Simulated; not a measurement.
# How long does HSE06 take for NiTe2?

The system is a crystal of composition NiTe2. A run at the HSE06 level (3 atoms, 4×4×4 k mesh) took 30 s, on 4 threads of an Arm Neoverse N1.

Cell: 3 atoms, space group R-3m, edges of 6.190 Å, angles of 35.4°, 23.69 Å³ per atom. Single points, run with an electronic-structure code. Settings: no spin polarisation.
- PBE (plane waves to 420 eV with PAW; 6×6×6 mesh; also bands on a path, fields on a grid and Wannier functions): 3.5 s on 4 threads of an Arm Neoverse V2; no gap
- r²SCAN (plane waves to 500 eV with PAW; 6×6×6 mesh; also forces and stress): 5.4 s on 4 threads of an Arm Neoverse N1; no gap, pressure 1.3 GPa, largest force 0.065 eV/Å
- HSE06 (plane waves to 420 eV with PAW; 4×4×4 mesh; also forces and stress): 30 s on 4 threads of an Arm Neoverse N1; no gap, pressure −0.5 GPa, largest force 0.065 eV/Å

No ratio to PBE is drawn for r²SCAN or HSE06, since the runs differ in hardware and settings.

Starting cell: 3 atoms, space group R-3m, edges of 6.023 Å, angles of 36.1°, 22.58 Å³ per atom. Relaxation of cell and atoms, run with an electronic-structure code. Settings: plane waves to 500 eV with PAW; an 8×8×8 k mesh; no spin polarisation. r²SCAN+rVV10 took 3.2 min on 2 threads of an Intel Xeon at 2.5 GHz (Skylake/Cascade Lake). Result: relaxed volume 23.70 Å³/atom, no gap.

The HSE06 run was launched with `dft run input.yaml --threads 4 --pin off --max-ram 3686MiB --backend cpu --events-out ev --progress --plain --runs-dir out`.

Each time is the wall time of a single run on a host shared with other jobs, which makes it rough. The program was a development build of December 2026, and later builds may differ in speed. The 4×4×4 mesh is coarse, and a denser one would cost more. The results hold for the settings shown, and need not be converged.
